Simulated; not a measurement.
The cost of calculations on Si2H8SO

Si2H8SO has 12 atoms, and is taken here as neutral and with spin multiplicity 1. A run at the CCSD(T)/def2-TZVPP level (269 basis functions) took 2.3 min, on 4 threads of an Arm Neoverse V2. Every run below took under five minutes.

Neighbour distances include: Si–S 2.13 Å, Si–O 1.63 to 1.64 Å, S–H 1.34 Å, Si–H 1.48 to 1.49 Å. No bond of normal length joins Si2H6SO and H2, which come within 3.01 Å. The geometry need not be a minimum. Single points, run with an electronic-structure code. Hardware for each run: 4 threads of an Arm Neoverse V2.

Method     Basis                       Energy (hartree)  Correlation energy (hartree)  HOMO–LUMO gap (eV)  Wall time  Notes
LDA        def2-TZVPP (269 functions)  −1053.04518       –                             –                   1.2 s
PBE-D4     def2-TZVPP (269 functions)  −1056.79442       –                             –                   2.0 s
B97M-V     def2-TZVPP (269 functions)  −1057.08956       –                             –                   10 s
r²SCAN-D4  def2-TZVPP (269 functions)  −1057.24278       –                             –                   4.1 s
HF         STO-3G (40 functions)       −1042.88560       –                             –                   0.10 s
B3LYP-D4   def2-TZVPP (269 functions)  −1057.44939       –                             –                   2.8 s
PBE0-D4    def2-TZVPP (269 functions)  −1056.89355       –                             7.73                3.1 s
ωB97M-V    def2-TZVPP (269 functions)  −1057.25210       –                             –                   9.5 s
PBE-QIDH   def2-TZVPP (269 functions)  −1056.62807       –                             –                   5.5 s      16 frozen orbitals
MP2        def2-QZVPP (507 functions)  −1055.86827       −0.75036                      –                   22 s       16 frozen orbitals
RPA@PBE    def2-TZVPP (269 functions)  −1056.25527       −1.23461                      –                   4.9 s      16 frozen orbitals
CCSD(T)    def2-TZVPP (269 functions)  −1055.86644       −0.78331                      –                   2.3 min    16 frozen orbitals

With matching settings and hardware, PBE-QIDH/def2-TZVPP took about 2.8 times as long as PBE-D4/def2-TZVPP, RPA@PBE/def2-TZVPP about 2.4 times and CCSD(T)/def2-TZVPP about 69 times. No ratio to PBE-D4/def2-TZVPP is drawn for MP2/def2-QZVPP, since the runs differ in settings.

The CCSD(T)/def2-TZVPP run was launched with:
    dft run in.yaml --threads 4 --pin off --events-out ev --progress --plain --max-ram 9574MiB

Times are wall-clock times, each measured once on a host shared with other jobs, which makes it rough. The times of the program are those of a development build of December 2026. Unless noted, its times include a search for a lower state from other starts. Results belong to these settings; their convergence is not shown here.
